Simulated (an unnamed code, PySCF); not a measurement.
C3H3NO: results and run times by method

C3H3NO (SMILES C=CN=C=O) has 8 atoms, and is taken here as neutral and with spin multiplicity 1. A geometry optimisation at the MP2/def2-TZVPP level (197 basis functions) took 82 s in the unnamed code, on 2 threads of an Arm Neoverse V2.

Neighbour distances at the start: C–O 1.18 Å, C–N 1.22 to 1.38 Å, C–C 1.35 Å, C–H 1.10 to 1.11 Å. Geometry optimisations, run with the unnamed code.

Method     Basis                       Energy (hartree)  Dipole (D)  Wall time  Hardware                    Notes
PBE-D4     def2-SVP (85 functions)     −245.62044        1.91        4.7 s      2 threads, Arm Neoverse V2
r²SCAN-D4  def2-TZVPP (197 functions)  −246.04335        1.94        26 s       4 threads, Arm Neoverse V1
HF         6-31G* (81 functions)       −244.63861        2.52        7.3 s      2 threads, Arm Neoverse V2
B3LYP-D4   def2-TZVPP (197 functions)  −246.18843        2.11        23 s       4 threads, Arm Neoverse V1
PBE0-D4    def2-TZVPP (197 functions)  −245.89496        2.05        37 s       2 threads, Arm Neoverse V2
B2PLYP     def2-TZVPP (197 functions)  −245.98763        –           83 s       4 threads, Arm Neoverse V2  5 frozen orbitals

No ratio to PBE-D4/def2-SVP is drawn for the higher levels, since the runs differ in hardware or settings.

Neighbour distances at the start: C–O 1.16 Å, C–N 1.20 to 1.38 Å, C–C 1.33 Å, C–H 1.08 to 1.09 Å. Geometry optimisation, computed with the unnamed code. Settings: def2-TZVPP (197 functions). MP2 (5 frozen orbitals) took 82 s on 2 threads of an Arm Neoverse V2. Result: energy −245.62645 hartree, correlation energy −0.88966 hartree.

Another geometry was used too. Neighbour distances: C–O 1.17 Å, C–N 1.20 to 1.38 Å, C–C 1.34 Å, C–H 1.09 Å. NMR calculations, run with PySCF 2.14.0 (with in-house routines). Settings: pcSseg-2 (222 functions); density fitting. Each run used 1 thread of an Intel Xeon Platinum 8259CL (Cascade Lake).

Method  Mean C shielding (ppm)  Mean H shielding (ppm)  HOMO–LUMO gap (eV)
PBE     52.7                    25.74                   4.45
PBE0    54.5                    25.77                   6.51

The MP2/def2-TZVPP run was launched with:
    dft run input.yaml --threads 2 --pin off --max-ram 5120MiB --backend cpu --events-out ev --progress --plain --runs-dir out

Times are wall-clock times, each measured once on a shared host, where other jobs can slow it. The unnamed code was a development build of December 2026, and later builds may differ in speed. Unless noted, its times include a search for a lower state from other starts. Results belong to these settings; their convergence is not shown here.
